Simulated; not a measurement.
# Timings for Pt3B2: PBE and r²SCAN

The system is a crystal of composition Pt3B2. A run at the r²SCAN level (10 atoms, 10×10×4 k mesh) finished in 7.2 min, on 1 thread of an AMD EPYC 7R43 (Zen 3).

Cell: 10 atoms, space group Cmcm, edges of 3.994, 3.994 and 10.756 Å, angles of 90°, 90° and 132°, 12.75 Å³ per atom. Single points with forces, stress, bands on a path, DOS, Bader charges, populations and fields on a grid, run with an electronic-structure code. Settings: a 10×10×4 k mesh; no spin polarisation. Each run used 1 thread of an AMD EPYC 7R43 (Zen 3).

| Method | Basis | Gap (eV) | Pressure (GPa) | Largest force (eV/Å) | Wall time |
| --- | --- | --- | --- | --- | --- |
| PBE | PAW, 420 eV | none | 0.0 | 0.002 | 5.0 min |
| r²SCAN | PAW, 500 eV | none | −3.9 | 0.125 | 7.2 min |

No cost ratio is given, since the runs differ in settings.

The r²SCAN run was launched with `dft run input.yaml --threads 1 --pin off --max-ram 2560MiB --backend cpu --events-out ev --progress --plain --runs-dir out`.

Each time is the wall time of a single run on a host shared with other jobs, which makes it rough. The times of the program are those of a development build of December 2026. The results hold for the settings shown, and need not be converged.
